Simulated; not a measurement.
# The cost of calculations on C6H5NOSi

C6H5NOSi (SMILES N#CC1=CC=C(C=O)[SiH2]1) has 14 atoms, and is taken here as neutral and with spin multiplicity 1. A run at the CCSD(T)/def2-SVP level (155 basis functions) needed 46 s, on 4 threads of an Arm Neoverse V2. Every run below took under a minute.

Neighbour distances include: Si–C 1.89 to 1.91 Å, C–O 1.22 Å, C–N 1.18 Å, C–C 1.37 to 1.46 Å. Single points, computed with an electronic-structure code. Hardware for each run: 4 threads of an Arm Neoverse V2.
- MP2 (def2-TZVPP, 360 functions; 13 frozen orbitals): 13 s; energy −649.91279 hartree, correlation energy −1.45615 hartree
- CCSD(T) (def2-SVP, 155 functions; 13 frozen orbitals): 46 s; energy −649.24075 hartree, correlation energy −1.29505 hartree

No ratio is drawn from the two times, since the runs differ in settings.

Another geometry was used too. Neighbour distances include: Si–C 1.90 to 1.92 Å, C–O 1.21 Å, C–N 1.15 Å, C–C 1.35 to 1.44 Å. Single point, run with an electronic-structure code. Settings: def2-SVP (155 functions); no search from other starts. r²SCAN-D4 took 2.1 s on 4 threads of an Arm Neoverse V2. Result: energy −650.46861 hartree.

The CCSD(T)/def2-SVP run was launched with `dft run input.yaml --threads 4 --pin off --max-ram 7830MiB --events-out events.jsonl --progress --plain --runs-dir runs`.

Each time is the wall time of a single run on a shared host, where other jobs can slow it. The program was a development build of December 2026, and later builds may differ in speed. Unless noted, its times include a search for a lower state from other starts. The results hold for the settings shown, and need not be converged.
